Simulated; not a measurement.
# The cost of calculations on Cu2CdGeSe4

The system is a crystal of composition Cu2CdGeSe4. A run at the HSE06 level (8 atoms, 4×4×4 k mesh) needed 5.8 min, on one NVIDIA H100 GPU and 2 threads of an AMD EPYC 7R13 (Zen 3). Every run below took under ten minutes.

Cell: 8 atoms, space group I-42m, edges of 6.860 Å, angles of 130.5°, 130.5° and 72.7°, 22.83 Å³ per atom. Single points with forces and stress, run with an electronic-structure code. Settings: a 4×4×4 k mesh; no spin polarisation.
- PBE (plane waves to 420 eV with PAW): 6.2 s on 4 threads of an Intel Xeon Platinum 8488C (Sapphire Rapids); no gap, pressure 3.2 GPa, largest force 0.430 eV/Å
- r²SCAN (plane waves to 500 eV with PAW): 9.7 s on 4 threads of an AMD EPYC 7R43 (Zen 3); gap 0.25 eV, pressure 0.9 GPa, largest force 0.226 eV/Å
- HSE06 (plane waves to 420 eV with PAW; also bands on a path): 5.8 min on one NVIDIA H100 GPU and 2 threads of an AMD EPYC 7R13 (Zen 3); gap 0.97 eV, pressure 1.5 GPa, largest force 0.082 eV/Å
- PBE0 (plane waves to 420 eV with PAW): 73 s on one NVIDIA H100 GPU and 2 threads of an AMD EPYC 7R13 (Zen 3); gap 1.57 eV, pressure 1.3 GPa, largest force 0.105 eV/Å

No ratio to PBE is drawn for r²SCAN, HSE06 or PBE0, since the runs differ in hardware and settings. HSE06 gives a gap of 0.97 eV where PBE gives none.

The starting cell is the same as above. Relaxations of cell and atoms, computed with an electronic-structure code. Settings: a 7×7×7 k mesh; no spin polarisation. Each one ran with 4 threads of an Arm Neoverse V2.
- PBE (plane waves to 420 eV with PAW): 99 s; relaxed volume 23.92 Å³/atom, no gap
- r²SCAN (plane waves to 500 eV with PAW): 2.0 min; relaxed volume 23.10 Å³/atom, gap 0.16 eV

No cost ratio is given, since the runs differ in settings.

The r²SCAN (relaxation) run was launched with `dft run input.yaml --threads 4 --pin off --max-ram 11264MiB --backend cpu --events-out ev --progress --plain --runs-dir out`.

Times are wall-clock times, each measured once on a shared host, where other jobs can slow it. Other jobs may have used the GPU too. The times of the program are those of a development build of December 2026. Gaps are read on the k mesh, which can miss the band edges. Results belong to these settings; their convergence is not shown here.
